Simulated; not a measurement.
# What PBE and r²SCAN cost for ZrAg4Se3

The system is a crystal of composition ZrAg4Se3. A run at the r²SCAN level (8 atoms, 12×12×12 k mesh) took 1.8 min, on 1 thread of an AMD EPYC 9R45 (Zen 5).

Starting cell: 8 atoms, space group R-3m, edges of 6.526 Å, angles of 66.7°, 28.11 Å³ per atom. Relaxation of cell and atoms, run with an electronic-structure code. Settings: plane waves to 420 eV with PAW; a 2×2×2 k mesh; no spin polarisation. PBE took 26 s on 1 thread of an AMD EPYC 9R45 (Zen 5). Result: relaxed volume 20.76 Å³/atom, no gap.

Another cell: 8 atoms, space group R-3m, edges of 15.696 Å, angles of 13.2°, 21.99 Å³ per atom. Single point with forces and stress, run with an electronic-structure code. Settings: plane waves to 500 eV with PAW; a 12×12×12 k mesh; no spin polarisation. r²SCAN took 1.8 min on 1 thread of an AMD EPYC 9R45 (Zen 5). Result: no gap, pressure −1.1 GPa, largest force 0.137 eV/Å.

The r²SCAN run was launched with `dft run input.yaml --threads 1 --pin off --max-ram 2560MiB --backend cpu --events-out ev --progress --plain --runs-dir out`.

Each time is the wall time of a single run on a shared host, where other jobs can slow it. The program was a development build of December 2026, and later builds may differ in speed. The 2×2×2 mesh is coarse, and a denser one would cost more. The results hold for the settings shown, and need not be converged.
